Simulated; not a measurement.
# How long does MP2 take for Si4Se5?

Si4Se5 has 9 atoms, and is taken here as neutral and with spin multiplicity 1. A run at the MP2/def2-SVP level (232 basis functions) finished in 18 s, on 4 threads of an Arm Neoverse V2, building on an earlier run. Every run below took under a minute.

Neighbour distances: Si–Se 2.19 to 2.59 Å. Single points, computed with an electronic-structure code. Settings: no search from other starts. Each run used 4 threads of an Arm Neoverse V2.

| Method | Basis | Energy (hartree) | Correlation energy (hartree) | HOMO–LUMO gap (eV) | Wall time | Notes |
| --- | --- | --- | --- | --- | --- | --- |
| PBE-D4 | def2-TZVP (388 functions) | −13163.67963 | – | 1.50 | 14 s | started from an earlier run |
| r²SCAN-D4 | def2-TZVP (388 functions) | −13165.85422 | – | 1.62 | 32 s | started from an earlier run |
| HF | STO-3G (126 functions) | −13010.40250 | – | 7.56 | 2.7 s |  |
| BHLYP-D4 | def2-TZVP (388 functions) | −13165.95919 | – | 4.10 | 44 s | started from an earlier run |
| PBE0-D4 | def2-TZVP (388 functions) | −13164.13696 | – | 2.75 | 44 s | started from an earlier run |
| MP2 | def2-SVP (232 functions) | −13154.75730 | −1.52317 | – | 18 s | 65 frozen orbitals; started from an earlier run |

No ratio to PBE-D4/def2-TZVP is drawn for the higher levels, because of different settings or a start from an earlier run.

The MP2/def2-SVP run was launched with `dft run in.yaml --threads 4 --pin off --events-out ev --progress --plain --max-ram 6963MiB`.

Each time is the wall time of a single run on a host shared with other jobs, which makes it rough. The program was a development build of December 2026, and later builds may differ in speed. The results hold for the settings shown, and need not be converged.
